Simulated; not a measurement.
What PBE and CCSD(T) cost for Si5Te3

Si5Te3 has 8 atoms, and is taken here as neutral and with spin multiplicity 1. A run at the CCSD(T)/def2-SVP level (168 basis functions) finished in 1.8 min, on 4 threads of an Arm Neoverse V1, building on an earlier run.

Neighbour distances: Si–Te 2.63 to 2.82 Å, Si–Si 2.36 to 2.63 Å. Single points, run with an electronic-structure code. Settings: no search from other starts. Each run used 4 threads of an Arm Neoverse V1.

Method      Basis                      Energy (hartree)  Correlation energy (hartree)  HOMO–LUMO gap (eV)  Dipole (D)  Wall time  Notes
PBE-D4      def2-TZVP (335 functions)  −2251.02437       –                             1.61                0.57        11 s       core potential; started from an earlier run; also forces
revPBE-D4   def2-TZVP (335 functions)  −2251.63081       –                             1.62                –           9.5 s      core potential; started from an earlier run
r²SCAN-D4   def2-TZVP (335 functions)  −2251.89739       –                             1.78                –           20 s       core potential; started from an earlier run
HF          STO-3G (126 functions)     −21069.48716      –                             8.38                –           3.4 s
PBE0-D4     def2-TZVP (335 functions)  −2251.17455       –                             2.93                –           27 s       core potential; started from an earlier run
r²SCANh-D4  def2-TZVP (335 functions)  −2251.85089       –                             2.28                –           30 s       core potential; started from an earlier run
B2PLYP      def2-TZVP (335 functions)  −2250.56569       –                             –                   –           38 s       37 frozen orbitals; core potential; started from an earlier run
MP2         def2-TZVP (335 functions)  −2247.71491       −1.99538                      –                   –           27 s       37 frozen orbitals; core potential; started from an earlier run
RPA@PBE     def2-TZVP (335 functions)  −2248.28511       −2.67697                      –                   –           32 s       37 frozen orbitals; core potential; started from an earlier run
CCSD(T)     def2-SVP (168 functions)   −2246.10764       −0.92576                      –                   –           1.8 min    37 frozen orbitals; core potential; started from an earlier run

No ratio to PBE-D4/def2-TZVP is drawn for the higher levels, since the runs differ in settings.

The CCSD(T)/def2-SVP run was launched with:
    dft run in.yaml --threads 4 --pin off --events-out ev --progress --plain --max-ram 8704MiB

Each time is the wall time of a single run on a host shared with other jobs, which makes it rough. The times of the program are those of a development build of December 2026. Results belong to these settings; their convergence is not shown here.
